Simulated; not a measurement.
# BSiHOF2: results and run times by method

BSiHOF2 (SMILES [B]O[SiH](F)F) has 6 atoms, and is taken here as neutral and with spin multiplicity 1. A run at the r²SCAN-D4/def2-SVP level (79 basis functions) needed 1.0 s, on 1 thread of an Intel Xeon 6975P-C (Granite Rapids).

Neighbour distances: Si–F 1.59 Å, Si–O 1.61 Å, B–O 1.25 Å, Si–H 1.43 Å. Single points, computed with an electronic-structure code. Hardware for each run: 1 thread of an Intel Xeon 6975P-C (Granite Rapids).
- r²SCAN-D4 (def2-SVP, 79 functions; no search from other starts): 1.0 s; energy −589.48761 hartree, HOMO–LUMO gap 4.72 eV
- HF (STO-3G, 30 functions): 0.12 s; energy −580.51378 hartree

No cost ratio is given, since the runs differ in settings.

The r²SCAN-D4/def2-SVP run was launched with `dft run input.yaml --threads 1 --pin off --max-ram 2610MiB --events-out events.jsonl --progress --plain --runs-dir runs`.

Each time is the wall time of a single run on a shared host, where other jobs can slow it. The program was a development build of December 2026, and later builds may differ in speed. Unless noted, its times include a search for a lower state from other starts. Results belong to these settings; their convergence is not shown here.
